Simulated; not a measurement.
# What r²SCAN and CCSD(T) cost for BSnH2O2

BSnH2O2 (SMILES O=B[O][SnH2-]) has 6 atoms, and is taken here with a charge of −1 and with spin multiplicity 1. A run at the CCSD(T)/def2-SVPD level (114 basis functions) needed 20 s, on 2 threads of an Arm Neoverse V1. Every run below took under a minute.

Neighbour distances: Sn–O 2.22 Å, B–O 1.24 to 1.28 Å, Sn–H 1.81 Å. Single points, run with an electronic-structure code. Settings: core potential. Hardware for each run: 2 threads of an Arm Neoverse V1.

| Method | Basis | Energy (hartree) | Correlation energy (hartree) | HOMO–LUMO gap (eV) | Wall time | Notes |
| --- | --- | --- | --- | --- | --- | --- |
| PBE0 | def2-TZVPD (191 functions) | −390.85728 | – | 4.64 | 6.0 s | also forces |
| MP2 | def2-TZVPPD (207 functions) | −390.05487 | −0.89388 | – | 6.0 s | 7 frozen orbitals |
| CCSD(T) | def2-SVPD (114 functions) | −389.58217 | −0.62994 | – | 20 s | 7 frozen orbitals |

No ratio to PBE0/def2-TZVPD is drawn for MP2/def2-TZVPPD or CCSD(T)/def2-SVPD, since the runs differ in settings.

Another geometry was used too. Neighbour distances: Sn–O 2.22 Å, B–O 1.22 to 1.26 Å, Sn–H 1.91 Å. Single point, computed with an electronic-structure code. Settings: def2-SVPD (114 functions); no search from other starts; core potential. r²SCAN-D4 took 2.4 s on 2 threads of an Arm Neoverse V1. Result: energy −390.83073 hartree.

The CCSD(T)/def2-SVPD run was launched with `dft run input.yaml --threads 2 --pin off --max-ram 4350MiB --events-out events.jsonl --progress --plain --runs-dir runs`.

Times are wall-clock times, each measured once on a shared host, where other jobs can slow it. The program was a development build of December 2026, and later builds may differ in speed. Unless noted, its times include a search for a lower state from other starts. The results hold for the settings shown, and need not be converged.
